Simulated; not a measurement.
C4H5FO4 at 3 levels of theory: results, times and hardware

C4H5FO4 (SMILES CC(=O)OC(F)OC=O) has 14 atoms, and is taken here as neutral and with spin multiplicity 1. A run at the CCSD(T)/def2-SVP level (151 basis functions) needed 67 s, on 4 threads of an Arm Neoverse V1. Every run below took under five minutes.

Neighbour distances: C–F 1.34 Å, C–O 1.19 to 1.40 Å, C–C 1.50 Å, C–H 1.10 to 1.11 Å. Single points, computed with an electronic-structure code. Each one ran with 4 threads of an Arm Neoverse V1.

Method   Basis                       Energy (hartree)  Correlation energy (hartree)  Wall time  Notes
MP2      def2-TZVPP (349 functions)  −555.34030        −1.80618                      11 s       9 frozen orbitals
CCSD(T)  def2-SVP (151 functions)    −554.38271        −1.51282                      67 s       9 frozen orbitals

No ratio is drawn from the two times, since the runs differ in settings.

Another geometry was used too. Neighbour distances: C–F 1.35 Å, C–O 1.19 to 1.39 Å, C–C 1.49 Å, C–H 1.09 to 1.11 Å. Single point, run with an electronic-structure code. Settings: def2-SVP (151 functions); no search from other starts. r²SCAN-D4 took 2.3 s on 4 threads of an Arm Neoverse V1. Result: energy −555.49970 hartree.

The CCSD(T)/def2-SVP run was launched with:
    dft run input.yaml --threads 4 --pin off --max-ram 7830MiB --events-out events.jsonl --progress --plain --runs-dir runs

Each time is the wall time of a single run on a host shared with other jobs, which makes it rough. The program was a development build of December 2026, and later builds may differ in speed. Unless noted, its times include a search for a lower state from other starts. Results belong to these settings; their convergence is not shown here.
